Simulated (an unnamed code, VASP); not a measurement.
# The cost of calculations on Rb3TlBr6

The system is a crystal of composition Rb3TlBr6. A relaxation of cell and atoms at the r²SCAN+rVV10 level (10 atoms, 4×4×4 k mesh) needed 96 s in the unnamed code, on 4 threads of an Arm Neoverse V1.

Starting cell: 10 atoms, space group R-3, edges of 8.000 Å, angles of 64°, 39.36 Å³ per atom. Relaxation of cell and atoms, computed with the unnamed code. Further output: fields on a grid. Settings: plane waves to 500 eV with PAW; a 4×4×4 k mesh; no spin polarisation. r²SCAN+rVV10 took 96 s on 4 threads of an Arm Neoverse V1. Result: relaxed volume 38.70 Å³/atom, gap 2.20 eV.

The cell is the same as at the start above. Single point with forces and stress, computed with VASP 6.6.1. Settings: plane waves to 500 eV with PAW (Br, Rb_sv, Tl_d); a 4×4×4 k mesh; no spin polarisation; PBEsol with 1 MPI rank on an Intel Xeon. Result: gap 1.83 eV, pressure 0.0 GPa.

The r²SCAN+rVV10 run was launched with `dft run input.yaml --threads 4 --pin off --max-ram 4608MiB --backend cpu --events-out ev --progress --plain --runs-dir out`.

Each time is the wall time of a single run on a shared host, where other jobs can slow it. The times of the unnamed code are those of a development build of December 2026. Gaps are read on the k mesh, which can miss the band edges. Results belong to these settings; their convergence is not shown here.
